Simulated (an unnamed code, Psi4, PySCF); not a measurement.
# AlH3Br: results and run times by method

AlH3Br has 5 atoms, and is taken here with a charge of −1 and with spin multiplicity 1. A run at the CCSD(T)/def2-TZVPPD level (156 basis functions) needed 14 s in the unnamed code, on 4 threads of an Arm Neoverse V1, building on an earlier run.

Neighbour distances: Al–Br 2.42 Å, Al–H 1.62 Å. Single points, computed with the unnamed code. Settings: no search from other starts. Each one ran with 4 threads of an Arm Neoverse V1.

| Method | Basis | Energy (hartree) | Correlation energy (hartree) | HOMO–LUMO gap (eV) | Wall time | Notes |
| --- | --- | --- | --- | --- | --- | --- |
| BLYP-D4 | def2-TZVPD (127 functions) | −2818.53378 | – | 4.53 | 1.1 s | started from an earlier run |
| PBE-D4 | def2-TZVPD (127 functions) | −2817.97507 | – | 4.65 | 0.95 s | started from an earlier run |
| r²SCAN-D4 | def2-TZVPD (127 functions) | −2818.46548 | – | 5.50 | 1.8 s | started from an earlier run |
| HF | 6-31G (46 functions) | −2815.76716 | – | 12.73 | 0.20 s |  |
| BHLYP-D4 | def2-TZVPD (127 functions) | −2818.50685 | – | 7.58 | 1.3 s | started from an earlier run |
| LC-ωPBE | def2-TZVPD (127 functions) | −2818.07850 | – | 9.73 | 1.1 s | started from an earlier run |
| ωB97M-V | def2-TZVPD (127 functions) | −2818.33664 | – | 8.72 | 4.3 s | started from an earlier run |
| PBE-QIDH | def2-TZVPD (127 functions) | −2817.69452 | – | – | 1.9 s | 14 frozen orbitals; started from an earlier run |
| MP2 | def2-TZVPD (127 functions) | −2816.57225 | −0.38184 | – | 0.80 s | 14 frozen orbitals; started from an earlier run |
| RPA@PBE | def2-TZVPD (127 functions) | −2816.79807 | −0.63850 | – | 1.6 s | 14 frozen orbitals; started from an earlier run |
| CCSD(T) | def2-TZVPPD (156 functions) | −2816.62171 | −0.43081 | – | 14 s | 14 frozen orbitals; started from an earlier run |

No ratio to PBE-D4/def2-TZVPD is drawn for the higher levels, because of different settings or a start from an earlier run.

Another geometry was used too. Neighbour distances: Al–Br 2.30 Å, Al–H 1.60 Å. Single points, computed with Psi4 1.11.

| Method | Basis | Energy (hartree) | Correlation energy (hartree) | HOMO–LUMO gap (eV) | Hardware | Notes |
| --- | --- | --- | --- | --- | --- | --- |
| PBE | def2-TZVP (103 functions) | −2817.96535 | – | 5.76 | 1 thread, Intel Xeon 6975P-C (Granite Rapids) | also forces |
| r²SCAN | def2-TZVP (103 functions) | −2818.46043 | – | 6.60 | 1 thread, Intel Xeon 6975P-C (Granite Rapids) | also forces |
| PBE0 | def2-SVPD (89 functions) | −2817.69443 | – | 6.57 | 1 thread, AMD EPYC 7B13 (Zen 3) | also forces |
| MP2 | aug-cc-pV(T+d)Z (183 functions) | −2816.74829 | −0.51015 | – | 1 thread, Intel Xeon Platinum 8488C (Sapphire Rapids) | no frozen orbitals; density fitting; density fitting for correlation |

No ratio to PBE/def2-TZVP is drawn for r²SCAN/def2-TZVP, PBE0/def2-SVPD or MP2/aug-cc-pV(T+d)Z, since the runs differ in hardware or settings.

The geometry is the same as just above. Single points, run with PySCF 2.14.0. Settings: STO-3G (30 functions). Each run used 1 thread of an Arm Neoverse V2.

| Method | Energy (hartree) | HOMO–LUMO gap (eV) | Notes |
| --- | --- | --- | --- |
| PBE | −2786.67500 | 10.07 |  |
| r²SCAN | −2787.34306 | 10.95 |  |
| B3LYP | −2787.28160 | 12.08 |  |
| B2PLYP | −2786.80331 | – | 14 frozen orbitals |

The highest filled level lies above zero in at least one run, where the extra charge is then held only by the finite basis.

The CCSD(T)/def2-TZVPPD run was launched with `dft run in.yaml --threads 4 --pin off --events-out ev --progress --plain --max-ram 3916MiB`.

Each time is the wall time of a single run on a host shared with other jobs, which makes it rough. The times of the unnamed code are those of a development build of December 2026. The results hold for the settings shown, and need not be converged.
